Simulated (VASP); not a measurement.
# MoH2O3Cl2 at 3 levels of theory: results, times and hardware

The system is a crystal of composition MoH2O3Cl2. A run at the r²SCAN level (16 atoms, 3×6×3 k mesh) needed 15 min in VASP, with 1 MPI rank on an Intel Xeon Platinum 8559C (Emerald Rapids).

Cell: 16 atoms, space group Pmn2_1, edges of 9.264, 3.930 and 7.890 Å, angles of 90°, 17.95 Å³ per atom. Single points with forces, stress and field gradients, computed with VASP 6.6.1. Settings: a 3×6×3 k mesh; no spin polarisation.
- LDA (plane waves to 520 eV with PAW (Cl, H, Mo_sv, O)): 7.9 min with 1 MPI rank on an Intel Xeon Platinum 8375C (Ice Lake); gap 2.37 eV, pressure −5.1 GPa, largest force 1.412 eV/Å
- PBE (plane waves to 520 eV with PAW (Cl, H, Mo_sv, O)): 8.2 min with 1 MPI rank on an Intel Xeon Platinum 8375C (Ice Lake); gap 2.43 eV, pressure −1.4 GPa, largest force 0.899 eV/Å
- r²SCAN (plane waves to 580 eV with PAW (Cl, H, Mo_sv, O)): 15 min with 1 MPI rank on an Intel Xeon Platinum 8559C (Emerald Rapids); gap 2.69 eV, pressure −3.6 GPa, largest force 1.522 eV/Å

No ratio to PBE is drawn for r²SCAN, since the runs differ in hardware and settings. The forces show that the atoms are well away from equilibrium. The time of r²SCAN includes a first step with PBE, which took 4.5 min. A busy host probably lengthened the run of PBE.

Each step of the r²SCAN run was launched with `mpirun -np 1 vasp_std > vasp.out`.

Each time is the wall time of a single run on a shared host, where other jobs can slow it. Gaps are read on the k mesh, which can miss the band edges. Results belong to these settings; their convergence is not shown here.
